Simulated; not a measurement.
Timings for Al9Sb8Cl3: PBE, PBE0 and more

Al9Sb8Cl3 has 20 atoms, and is taken here with a charge of +1 and with spin multiplicity 2. A run at the PBE0-D4/def2-SVP level (424 basis functions) needed 7.0 s, on one NVIDIA H100 GPU and 2 threads of an AMD EPYC 7R13 (Zen 3). Every run below took under a minute.

Neighbour distances: Sb–Sb 3.16 Å, Al–Sb 2.58 to 2.99 Å, Al–Cl 2.12 to 2.45 Å, Al–Al 2.67 to 2.98 Å. Single points, computed with an electronic-structure code. Settings: def2-SVP (424 functions); unrestricted; no search from other starts; density fitting; core potential. Each run used one NVIDIA H100 GPU and 2 threads of an AMD EPYC 7R13 (Zen 3).

Method   Energy (hartree)  Wall time  Notes
PBE-D4   −5482.33256       5.5 s      started from an earlier run
PBE0-D4  −5482.72523       7.0 s
ωB97M-V  −5483.53855       16 s       started from an earlier run

No ratio to PBE-D4 is drawn for PBE0-D4 or ωB97M-V, because of different settings or a start from an earlier run.

The PBE0-D4 run was launched with:
    dft run in.yaml --threads 2 --pin off --events-out ev --progress --plain --max-ram 31744MiB --backend cuda --devices 0, --max-vram 18GiB

Each time is the wall time of a single run on a host shared with other jobs, which makes it rough. Other jobs may have used the GPU too. The times of the program are those of a development build of December 2026. Results belong to these settings; their convergence is not shown here.
